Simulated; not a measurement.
# The cost of calculations on B2SiH2OF

B2SiH2OF (SMILES BB(F)[Si]=O) has 7 atoms, and is taken here as neutral and with spin multiplicity 2. A run at the r²SCAN-D4/def2-SVP level (84 basis functions) needed 4.8 s, on 1 thread of an Arm Neoverse V2. Every run below took under ten seconds.

Neighbour distances include: Si–O 1.51 Å, B–Si 1.91 Å, B–F 1.37 Å, B–B 1.64 Å. Single points, run with an electronic-structure code. Settings: unrestricted. Hardware for each run: 1 thread of an Arm Neoverse V2.

| Method | Basis | Energy (hartree) | Wall time | Notes |
| --- | --- | --- | --- | --- |
| r²SCAN-D4 | def2-SVP (84 functions) | −515.01071 | 4.8 s | no search from other starts |
| HF | STO-3G (31 functions) | −507.28649 | 0.97 s |  |

No ratio is drawn from the two times, since the runs differ in settings. ⟨S²⟩ of the unrestricted determinant reaches 1.02, against 0.75 for a pure spin state.

The r²SCAN-D4/def2-SVP run was launched with `dft run input.yaml --threads 1 --pin off --max-ram 2610MiB --events-out events.jsonl --progress --plain --runs-dir runs`.

Times are wall-clock times, each measured once on a host shared with other jobs, which makes it rough. The times of the program are those of a development build of December 2026. Unless noted, its times include a search for a lower state from other starts. The results hold for the settings shown, and need not be converged.
